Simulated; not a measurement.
What PBE0 and CCSD(T) cost for GaSiPH3

GaSiPH3 has 6 atoms, and is taken here as neutral and with spin multiplicity 2. A run at the CCSD(T)/def2-SVP level (83 basis functions) took 39 s, on 1 thread of an AMD EPYC (Zen 3).

Neighbour distances include: Ga–P 2.64 Å, Ga–Si 2.88 Å, Si–P 2.20 Å, P–H 1.45 Å. Single points, computed with an electronic-structure code. Settings: unrestricted. Each one ran with 1 thread of an AMD EPYC (Zen 3).

Method   Basis                       Energy (hartree)  Correlation energy (hartree)  Dipole (D)  Wall time  Notes
PBE0     def2-TZVPD (167 functions)  −2556.98826       –                             1.19        43 s       also forces
MP2      def2-TZVPP (174 functions)  −2555.12476       −0.46749                      –           46 s       19 frozen orbitals
CCSD(T)  def2-SVP (83 functions)     −2554.63725       −0.45156                      –           39 s       19 frozen orbitals

No ratio to PBE0/def2-TZVPD is drawn for MP2/def2-TZVPP or CCSD(T)/def2-SVP, since the runs differ in settings.

The CCSD(T)/def2-SVP run was launched with:
    dft run input.yaml --threads 1 --pin off --max-ram 2610MiB --events-out events.jsonl --progress --plain --runs-dir runs

Each time is the wall time of a single run on a shared host, where other jobs can slow it. The times of the program are those of a development build of December 2026. Unless noted, its times include a search for a lower state from other starts. Results belong to these settings; their convergence is not shown here.
